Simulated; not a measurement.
# LaAu6: results and run times by method

LaAu6 has 7 atoms, and is taken here with a charge of +1 and with spin multiplicity 1. A run at the RPA@PBE/def2-TZVP level (280 basis functions) needed 45 s, on 4 threads of an Arm Neoverse V1, building on an earlier run.

Neighbour distances: Au–Au 2.69 to 2.76 Å, La–Au 2.98 to 3.11 Å. Single points, run with an electronic-structure code. Settings: def2-TZVP (280 functions); no search from other starts; core potential; started from an earlier run. Hardware for each run: 4 threads of an Arm Neoverse V1.

| Method | Energy (hartree) | Correlation energy (hartree) | HOMO–LUMO gap (eV) | Wall time | Notes |
| --- | --- | --- | --- | --- | --- |
| PBE-D4 | −846.37801 | – | 1.62 | 13 s | also forces |
| r²SCAN-D4 | −846.45676 | – | 1.77 | 27 s |  |
| HF | −839.90174 | – | 6.49 | 16 s |  |
| BHLYP-D4 | −845.16255 | – | 4.04 | 25 s |  |
| CAM-B3LYP-D4 | −845.72597 | – | 4.59 | 25 s |  |
| PBE0-D4 | −846.04632 | – | 2.85 | 27 s |  |
| MP2 | −842.81323 | −2.91149 | – | 22 s | no frozen orbitals |
| RPA@PBE | −843.37114 | −3.63844 | – | 45 s | no frozen orbitals |

No ratio to PBE-D4 is drawn for the higher levels, since the runs differ in settings.

The RPA@PBE run was launched with `dft run in.yaml --threads 4 --pin off --events-out ev --progress --plain --max-ram 4787MiB`.

Each time is the wall time of a single run on a shared host, where other jobs can slow it. The program was a development build of December 2026, and later builds may differ in speed. Results belong to these settings; their convergence is not shown here.
